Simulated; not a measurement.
# Cd4: results and run times by method

Cd4 has 4 atoms, and is taken here as neutral and with spin multiplicity 3, which need not be its ground state. A run at the RPA@PBE/def2-TZVP level (160 basis functions) took 13 s, on 4 threads of an Arm Neoverse V1, building on an earlier run.

Neighbour distances: Cd–Cd 2.95 to 2.96 Å. Single points, run with an electronic-structure code. Settings: unrestricted; no search from other starts. Each one ran with 4 threads of an Arm Neoverse V1.

| Method | Basis | Energy (hartree) | Correlation energy (hartree) | Wall time | Notes |
| --- | --- | --- | --- | --- | --- |
| PBE | def2-TZVP (160 functions) | −671.10446 | – | 10 s | core potential; started from an earlier run |
| revPBE | def2-TZVP (160 functions) | −671.29151 | – | 11 s | core potential; started from an earlier run |
| r²SCAN | def2-TZVP (160 functions) | −671.30504 | – | 29 s | core potential; started from an earlier run |
| HF | STO-3G (108 functions) | −21646.21657 | – | 16 s |  |
| B3LYP | def2-TZVP (160 functions) | −671.31281 | – | 11 s | core potential; started from an earlier run |
| CAM-B3LYP | def2-TZVP (160 functions) | −670.93117 | – | 16 s | core potential; started from an earlier run |
| PBE0 | def2-TZVP (160 functions) | −671.04846 | – | 12 s | core potential; started from an earlier run |
| B2PLYP | def2-TZVP (160 functions) | −670.49427 | – | 26 s | no frozen orbitals; core potential; started from an earlier run |
| MP2 | def2-TZVP (160 functions) | −669.45685 | −2.00286 | 15 s | no frozen orbitals; core potential; started from an earlier run |
| RPA@PBE | def2-TZVP (160 functions) | −669.98166 | −2.60408 | 13 s | no frozen orbitals; core potential; started from an earlier run |

No ratio to PBE/def2-TZVP is drawn for the higher levels, because of a start from an earlier run. ⟨S²⟩ of the unrestricted determinant reaches 2.19, against 2.00 for a pure spin state.

The RPA@PBE/def2-TZVP run was launched with `dft run in.yaml --threads 4 --pin off --events-out ev --progress --plain --max-ram 3916MiB`.

Times are wall-clock times, each measured once on a host shared with other jobs, which makes it rough. The program was a development build of December 2026, and later builds may differ in speed. The results hold for the settings shown, and need not be converged.
